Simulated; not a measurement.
# How long does CCSD(T) take for HSF?

HSF has 3 atoms, and is taken here with a charge of +1 and with spin multiplicity 2. A run at the CCSD(T)/def2-QZVPP level (157 basis functions) took 18 s, on 4 threads of an Arm Neoverse N1.

Neighbour distances: S–F 1.62 Å, S–H 1.35 Å. Single points, run with an electronic-structure code. Settings: unrestricted.

| Method | Basis | Energy (hartree) | Correlation energy (hartree) | Wall time | Hardware | Notes |
| --- | --- | --- | --- | --- | --- | --- |
| PBE | cc-pVDZ (37 functions) | −497.95559 | – | 0.69 s | 1 thread, Arm Neoverse V1 |  |
| revPBE | cc-pVDZ (37 functions) | −498.11846 | – | 0.66 s | 1 thread, Arm Neoverse V1 |  |
| r²SCAN | cc-pVDZ (37 functions) | −498.14567 | – | 1.7 s | 1 thread, Arm Neoverse V1 |  |
| HF | cc-pVDZ (37 functions) | −497.15557 | – | 0.27 s | 1 thread, Arm Neoverse V1 |  |
| B3LYP | cc-pVDZ (37 functions) | −498.23084 | – | 0.99 s | 1 thread, Arm Neoverse V1 |  |
| HSE06 | cc-pVDZ (37 functions) | −497.96860 | – | 1.2 s | 1 thread, Arm Neoverse V1 |  |
| ωB97M-V | cc-pVDZ (37 functions) | −498.16452 | – | 4.5 s | 1 thread, Arm Neoverse V1 |  |
| B2PLYP | cc-pVDZ (37 functions) | −498.00575 | – | 1.3 s | 1 thread, Arm Neoverse V1 | 6 frozen orbitals |
| MP2 | 6-31G* (36 functions) | −497.41134 | −0.27947 | 0.18 s | 1 thread, Arm Neoverse V1 | 6 frozen orbitals; no search from other starts |
| RPA@PBE | cc-pVDZ (37 functions) | −497.62403 | −0.49882 | 1.1 s | 1 thread, Arm Neoverse V1 | 6 frozen orbitals |
| CCSD(T) | cc-pVDZ (37 functions) | −497.48903 | −0.33346 | 1.3 s | 1 thread, Arm Neoverse V1 | 6 frozen orbitals |
| CCSD(T) | def2-TZVPP (87 functions) | −497.65640 | −0.43439 | 5.5 s | 1 × NVIDIA H100 + 2 threads, AMD EPYC 7R13 (Zen 3) | 6 frozen orbitals |
| CCSD(T) | def2-QZVPP (157 functions) | −497.70805 | −0.46924 | 18 s | 4 threads, Arm Neoverse N1 | 6 frozen orbitals |
| CCSDT(Q) | cc-pVDZ (37 functions) | −497.49092 | −0.33535 | 18 s | 1 thread, Arm Neoverse V1 | 6 frozen orbitals |

No ratio to PBE/cc-pVDZ is drawn for the higher levels, because of different hardware or settings or searches for a lower state. CCSDT(Q)/cc-pVDZ lies 1.89 millihartree below CCSD(T)/cc-pVDZ.

The CCSD(T)/def2-QZVPP run was launched with `dft run in.yaml --threads 4 --pin off --events-out ev --progress --plain --max-ram 9574MiB`.

Each time is the wall time of a single run on a shared host, where other jobs can slow it. Other jobs may have used the GPU too. The program was a development build of December 2026, and later builds may differ in speed. Unless noted, its times include a search for a lower state from other starts. The results hold for the settings shown, and need not be converged.
